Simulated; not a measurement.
# InHSeOCl: results and run times by method

InHSeOCl has 5 atoms, and is taken here as neutral and with spin multiplicity 2. A run at the r²SCAN-D4/def2-SVP level (95 basis functions) needed 3.0 s, on 2 threads of an Intel Xeon Platinum 8375C (Ice Lake). Every run below took under ten seconds.

Neighbour distances include: In–Cl 2.53 Å, In–O 2.54 Å, Se–Cl 2.72 Å, Se–O 1.92 Å. Single points, run with an electronic-structure code. Settings: unrestricted. Hardware for each run: 2 threads of an Intel Xeon Platinum 8375C (Ice Lake).
- r²SCAN-D4 (def2-SVP, 95 functions; no search from other starts; core potential): 3.0 s; energy −3127.24374 hartree
- HF (STO-3G, 60 functions): 5.7 s; energy −8585.44356 hartree

No ratio is drawn from the two times, since the runs differ in settings.

The r²SCAN-D4/def2-SVP run was launched with `dft run input.yaml --threads 2 --pin off --max-ram 4350MiB --events-out events.jsonl --progress --plain --runs-dir runs`.

Each time is the wall time of a single run on a shared host, where other jobs can slow it. The program was a development build of December 2026, and later builds may differ in speed. Unless noted, its times include a search for a lower state from other starts. Results belong to these settings; their convergence is not shown here.
